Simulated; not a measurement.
# C4H3BF2: results and run times by method

C4H3BF2 (SMILES FC1=C(F)C=CB1) has 10 atoms, and is taken here as neutral and with spin multiplicity 1. A run at the r²SCAN-D4/def2-SVP level (113 basis functions) took 2.3 s, on 2 threads of an Arm Neoverse V2. Every run below took under ten seconds.

Neighbour distances include: C–F 1.33 to 1.35 Å, C–C 1.34 to 1.49 Å, B–C 1.57 to 1.58 Å, C–H 1.08 Å. Single points, computed with an electronic-structure code. Hardware for each run: 2 threads of an Arm Neoverse V2.

| Method | Basis | Energy (hartree) | HOMO–LUMO gap (eV) | Wall time | Notes |
| --- | --- | --- | --- | --- | --- |
| r²SCAN-D4 | def2-SVP (113 functions) | −378.19988 | 1.61 | 2.3 s | no search from other starts |
| HF | STO-3G (38 functions) | −371.73675 | – | 0.18 s |  |

No cost ratio is given, since the runs differ in settings.

The r²SCAN-D4/def2-SVP run was launched with `dft run input.yaml --threads 2 --pin off --max-ram 5220MiB --events-out events.jsonl --progress --plain --runs-dir runs`.

Times are wall-clock times, each measured once on a shared host, where other jobs can slow it. The program was a development build of December 2026, and later builds may differ in speed. Unless noted, its times include a search for a lower state from other starts. Results belong to these settings; their convergence is not shown here.
